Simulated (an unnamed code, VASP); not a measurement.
# How long does r²SCAN take for Hg2SnTe4?

The system is a crystal of composition Hg2SnTe4. A relaxation of cell and atoms at the r²SCAN+rVV10 level (7 atoms, 6×6×6 k mesh) needed 1.8 min in the unnamed code, on 4 threads of an Arm Neoverse V2.

Starting cell: 7 atoms, space group I422, edges of 6.575 Å, angles of 102.9°, 102.9° and 123.6°, 29.80 Å³ per atom. Relaxation of cell and atoms, computed with the unnamed code. Further output: fields on a grid. Settings: plane waves to 500 eV with PAW; a 6×6×6 k mesh; no spin polarisation. r²SCAN+rVV10 took 1.8 min on 4 threads of an Arm Neoverse V2. Result: relaxed volume 30.82 Å³/atom, no gap.

The cell is the same as at the start above. Single point with forces and stress, computed with VASP 6.6.1. Settings: plane waves to 500 eV with PAW (Hg, Sn_d, Te); a 4×4×4 k mesh; no spin polarisation; PBEsol. Result: no gap, pressure 0.0 GPa, largest force 0.023 eV/Å.

The r²SCAN+rVV10 run was launched with `dft run input.yaml --threads 4 --pin off --max-ram 4608MiB --backend cpu --events-out ev --progress --plain --runs-dir out`.

Times are wall-clock times, each measured once on a shared host, where other jobs can slow it. The times of the unnamed code are those of a development build of December 2026. The results hold for the settings shown, and need not be converged.
